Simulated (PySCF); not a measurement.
# The cost of calculations on C7H11N3O2

C7H11N3O2 (SMILES CCOC(=O)CCn1cnnc1) has 23 atoms, and is taken here as neutral and with spin multiplicity 1. An NMR calculation at the B3LYP/pcSseg-1 level (259 basis functions) finished in 2.0 min in PySCF, on 1 thread of an Intel Xeon Platinum 8259CL (Cascade Lake).

Neighbour distances include: C–O 1.20 to 1.43 Å, N–N 1.34 Å, C–N 1.30 to 1.44 Å, C–C 1.52 to 1.54 Å. NMR calculations, computed with PySCF 2.14.0 (with in-house routines). Settings: pcSseg-1 (259 functions); density fitting. Hardware for each run: 1 thread of an Intel Xeon Platinum 8259CL (Cascade Lake).

| Method | Mean C shielding (ppm) | Mean H shielding (ppm) | HOMO–LUMO gap (eV) | Wall time | Notes |
| --- | --- | --- | --- | --- | --- |
| PBE | 92.5 | 27.88 | 4.22 | 3.8 min |  |
| B3LYP | 89.8 | 28.09 | 6.46 | 2.0 min |  |
| PBE0 | 95.7 | 27.96 | 7.03 | 1.9 min | also fields on a grid |

No ratio to PBE is drawn for B3LYP or PBE0, because of different settings or possibly different loads on the hosts. A busy host probably lengthened the runs of PBE and B3LYP.

Times are wall-clock times, each measured once on a host shared with other jobs, which makes it rough. The results hold for the settings shown, and need not be converged.
